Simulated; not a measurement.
# CH7BOSn: results and run times by method

CH7BOSn has 11 atoms, and is taken here as neutral and with spin multiplicity 1. A run at the r²SCAN-D4/def2-SVP level (103 basis functions) finished in 4.2 s, on 2 threads of an Intel Xeon at 2.5 GHz (Skylake/Cascade Lake). Every run below took under ten seconds.

Neighbour distances include: Sn–O 2.52 Å, C–O 1.41 Å, B–O 1.32 Å, Sn–H 1.81 to 1.82 Å. Single points, run with an electronic-structure code. Hardware for each run: 2 threads of an Intel Xeon at 2.5 GHz (Skylake/Cascade Lake).
- r²SCAN-D4 (def2-SVP, 103 functions; no search from other starts; core potential): 4.2 s; energy −356.55394 hartree
- HF (STO-3G, 49 functions): 2.2 s; energy −6102.96153 hartree

No cost ratio is given, since the runs differ in settings.

The r²SCAN-D4/def2-SVP run was launched with `dft run input.yaml --threads 2 --pin off --max-ram 4350MiB --events-out events.jsonl --progress --plain --runs-dir runs`.

Times are wall-clock times, each measured once on a shared host, where other jobs can slow it. The program was a development build of December 2026, and later builds may differ in speed. Unless noted, its times include a search for a lower state from other starts. Results belong to these settings; their convergence is not shown here.
